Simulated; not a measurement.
# How long does r²SCAN take for TlInTe2?

The system is a crystal of composition TlInTe2. A relaxation of cell and atoms at the r²SCAN+rVV10 level (8 atoms, 4×4×4 k mesh) needed 62 s, on 4 threads of an Arm Neoverse V2.

Starting cell: 8 atoms, space group I-42d, edges of 7.224 Å, angles of 112.7°, 112.7° and 103.1°, 35.95 Å³ per atom. Relaxation of cell and atoms, run with an electronic-structure code. Settings: plane waves to 500 eV with PAW; a 4×4×4 k mesh; no spin polarisation. r²SCAN+rVV10 took 62 s on 4 threads of an Arm Neoverse V2. Result: relaxed volume 36.69 Å³/atom, gap 1.52 eV.

Starting cell: 8 atoms, space group P1, edges of 7.211, 7.283 and 7.144 Å, angles of 114.3°, 113° and 102.5°, 35.16 Å³ per atom. Relaxation of cell and atoms, run with an electronic-structure code. Further output: fields on a grid. Settings: plane waves to 420 eV with PAW; a 4×4×4 k mesh; no spin polarisation. PBEsol took 3.9 min on 4 threads of an Arm Neoverse V2. Result: relaxed volume 35.38 Å³/atom, gap 0.60 eV.

The r²SCAN+rVV10 run was launched with `dft run input.yaml --threads 4 --pin off --max-ram 4608MiB --backend cpu --events-out ev --progress --plain --runs-dir out`.

Each time is the wall time of a single run on a host shared with other jobs, which makes it rough. The program was a development build of December 2026, and later builds may differ in speed. Gaps are read on the k mesh, which can miss the band edges. Results belong to these settings; their convergence is not shown here.
